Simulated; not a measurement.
# Timings for Ta7NO20: PBEsol, HSE06 and more

The system is a supercell of composition Ta7NO20. A run at the HSE06 level (28 atoms, 1×1×1 shifted k mesh) took 28 s, on 8 threads of an Arm Neoverse V2, building on an earlier run. Every run below took under a minute.

Cell: 28 atoms, edges of 12.505, 6.727 and 13.272 Å, angles of 68.6°, 30.1° and 81.3°, 17.42 Å³ per atom. Single points with forces, run with an electronic-structure code. Settings: a 1×1×1 shifted k mesh; no spin polarisation. Hardware for each run: 8 threads of an Arm Neoverse V2.

| Method | Basis | Gap (eV) | Largest force (eV/Å) | Wall time | Notes |
| --- | --- | --- | --- | --- | --- |
| PBEsol | PAW (an earlier set), 550 eV | 2.97 | 0.035 | 4.3 s |  |
| r²SCAN | PAW (an earlier set), 500 eV | 3.33 | 0.383 | 5.8 s |  |
| HSE06 | PAW (an earlier set), 420 eV | 4.46 | 1.278 | 28 s | started from an earlier run; also populations and analysis of states |

No ratio to PBEsol is drawn for r²SCAN or HSE06, since the runs differ in settings.

The HSE06 run was launched with `dft run input.yaml --threads 8 --pin off --max-ram 19783MiB --backend cpu --events-out ev --progress --plain --runs-dir out`.

Times are wall-clock times, each measured once on a shared host, where other jobs can slow it. The times of the program are those of a development build of December 2026. Gaps lie between the cell's highest filled and lowest empty level on the k mesh. The 1×1×1 mesh is coarse, and a denser one would cost more. Results belong to these settings; their convergence is not shown here.
